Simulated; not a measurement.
# Ge2H4: results and run times by method

Ge2H4 has 6 atoms, and is taken here as neutral and with spin multiplicity 1. A run at the CCSD(T)/def2-TZVPP level (152 basis functions) needed 21 s, on 4 threads of an Arm Neoverse V1, building on an earlier run. Every run below took under a minute.

Neighbour distances: Ge–Ge 2.78 Å, Ge–H 1.58 to 1.75 Å. Single points, computed with an electronic-structure code. Settings: no search from other starts; started from an earlier run. Each one ran with 4 threads of an Arm Neoverse V1.

| Method | Basis | Energy (hartree) | Correlation energy (hartree) | HOMO–LUMO gap (eV) | Dipole (D) | Wall time | Notes |
| --- | --- | --- | --- | --- | --- | --- | --- |
| PBE-D4 | def2-TZVP (120 functions) | −4155.71792 | – | 2.62 | 0.03 | 1.0 s | also forces |
| r²SCAN-D4 | def2-TZVP (120 functions) | −4156.32523 | – | 2.95 | – | 1.9 s |  |
| PBE0-D4 | def2-TZVP (120 functions) | −4155.82175 | – | 4.39 | – | 1.1 s |  |
| r²SCAN0-D4 | def2-TZVP (120 functions) | −4156.28409 | – | 4.57 | – | 2.1 s |  |
| PBE-QIDH | def2-TZVP (120 functions) | −4155.14685 | – | – | – | 1.9 s | 18 frozen orbitals |
| CCSD(T) | def2-TZVPP (152 functions) | −4153.54073 | −0.55222 | – | – | 21 s | 18 frozen orbitals |

No ratio to PBE-D4/def2-TZVP is drawn for the higher levels, since the runs differ in settings.

The CCSD(T)/def2-TZVPP run was launched with `dft run in.yaml --threads 4 --pin off --events-out ev --progress --plain --max-ram 3916MiB`.

Each time is the wall time of a single run on a host shared with other jobs, which makes it rough. The program was a development build of December 2026, and later builds may differ in speed. The results hold for the settings shown, and need not be converged.
